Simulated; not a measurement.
# CH2BS: results and run times by method

CH2BS (SMILES [CH-]=BS) has 5 atoms, and is taken here with a charge of −1 and with spin multiplicity 1. A run at the CCSD(T)/def2-TZVPPD level (159 basis functions) needed 11 s, on 2 threads of an Arm Neoverse V2.

Neighbour distances: B–S 1.81 Å, B–C 1.32 Å, S–H 1.35 Å, C–H 1.07 Å. Single points, computed with an electronic-structure code. Settings: def2-TZVPPD (159 functions). Hardware for each run: 2 threads of an Arm Neoverse V2.

| Method | Energy (hartree) | Correlation energy (hartree) | HOMO–LUMO gap (eV) | Wall time | Notes |
| --- | --- | --- | --- | --- | --- |
| PBE-D4 | −462.09592 | – | – | 1.1 s |  |
| r²SCAN-D4 | −462.28579 | – | – | 2.2 s |  |
| B3LYP-D4 | −462.38857 | – | – | 1.6 s |  |
| PBE0-D4 | −462.13147 | – | 3.10 | 1.2 s |  |
| ωB97M-V | −462.30280 | – | – | 4.4 s |  |
| CCSD(T) | −461.72723 | −0.50651 | – | 11 s | 7 frozen orbitals |

On like hardware and at like settings, r²SCAN-D4 took about 2.0 times as long as PBE-D4, ωB97M-V about 4.0 times and CCSD(T) about 10 times. The highest filled level lies above zero in at least one run, where the extra charge is then held only by the finite basis.

The CCSD(T) run was launched with `dft run in.yaml --threads 2 --pin off --events-out ev --progress --plain --max-ram 4352MiB`.

Times are wall-clock times, each measured once on a host shared with other jobs, which makes it rough. The program was a development build of December 2026, and later builds may differ in speed. Unless noted, its times include a search for a lower state from other starts. The results hold for the settings shown, and need not be converged.
